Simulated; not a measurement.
# CHNa at 13 levels of theory: results, times and hardware

CHNa has 3 atoms, and is taken here with a charge of +1 and with spin multiplicity 2. A run at the CCSD(T)/def2-QZVPP level (145 basis functions) needed 47 s, on 4 threads of an Arm Neoverse V2. Every run below took under a minute.

Neighbour distances: Na–C 2.36 Å, C–H 1.12 Å. Single points, run with an electronic-structure code.

| Method | Basis | Energy (hartree) | Correlation energy (hartree) | Wall time | Hardware | Notes |
| --- | --- | --- | --- | --- | --- | --- |
| PBE | cc-pVDZ (37 functions) | −200.40256 | – | 2.6 s | 1 thread, AMD EPYC 7B13 (Zen 3) | unrestricted |
| B97M-V | cc-pVDZ (37 functions) | −200.54627 | – | 9.0 s | 1 thread, AMD EPYC 7B13 (Zen 3) | unrestricted |
| r²SCAN | cc-pVDZ (37 functions) | −200.52624 | – | 9.0 s | 1 thread, AMD EPYC 7B13 (Zen 3) | unrestricted; also forces |
| HF | cc-pVDZ (37 functions) | −199.96145 | – | 1.7 s | 1 thread, AMD EPYC 7B13 (Zen 3) | unrestricted |
| B3LYP | cc-pVDZ (37 functions) | −200.59770 | – | 1.9 s | 1 thread, AMD EPYC 7B13 (Zen 3) | unrestricted |
| ωB97M-V | cc-pVDZ (37 functions) | −200.55119 | – | 7.0 s | 1 thread, AMD EPYC 7B13 (Zen 3) | unrestricted; also forces |
| ωB97X-V | cc-pVDZ (37 functions) | −200.53879 | – | 7.0 s | 1 thread, AMD EPYC 7B13 (Zen 3) | unrestricted |
| B2PLYP | cc-pVDZ (37 functions) | −200.42704 | – | 3.4 s | 1 thread, AMD EPYC 7B13 (Zen 3) | 6 frozen orbitals; unrestricted |
| RPA@PBE | cc-pVDZ (37 functions) | −200.13216 | −0.17871 | 4.3 s | 1 thread, AMD EPYC 7B13 (Zen 3) | 6 frozen orbitals; unrestricted |
| MRCISD+Q(3,8) | 6-31G (24 functions) | −199.99611 | – | 1.6 s | 1 thread, AMD EPYC 7B13 (Zen 3) | frozen core; restricted open-shell; no search from other starts |
| CCSD(T) | def2-TZVPP (77 functions) | −200.09569 | −0.12488 | 21 s | 1 thread, AMD EPYC 7R13 (Zen 3) | 6 frozen orbitals; unrestricted |
| CCSD(T) | def2-QZVPP (145 functions) | −200.11056 | −0.13114 | 47 s | 4 threads, Arm Neoverse V2 | 6 frozen orbitals; unrestricted |
| CCSDT(Q) | cc-pVDZ (37 functions) | −200.06700 | −0.11010 | 5.5 s | 1 thread, AMD EPYC 7B13 (Zen 3) | 6 frozen orbitals; restricted open-shell |
| full CI | cc-pVDZ (37 functions) | −200.06702 | – | 7.5 s | 1 thread, AMD EPYC 7B13 (Zen 3) | 6 frozen orbitals; restricted open-shell |

No ratio to PBE/cc-pVDZ is drawn for the higher levels, because of different hardware or settings or searches for a lower state. ⟨S²⟩ of the unrestricted determinant reaches 0.98, against 0.75 for a pure spin state. The T1 diagnostic reaches 0.094, so coupled cluster is less dependable here than usual.

The CCSD(T)/def2-QZVPP run was launched with `dft run in.yaml --threads 4 --pin off --events-out ev --progress --plain --max-ram 9574MiB`.

Times are wall-clock times, each measured once on a shared host, where other jobs can slow it. The program was a development build of December 2026, and later builds may differ in speed. Unless noted, its times include a search for a lower state from other starts. Results belong to these settings; their convergence is not shown here.
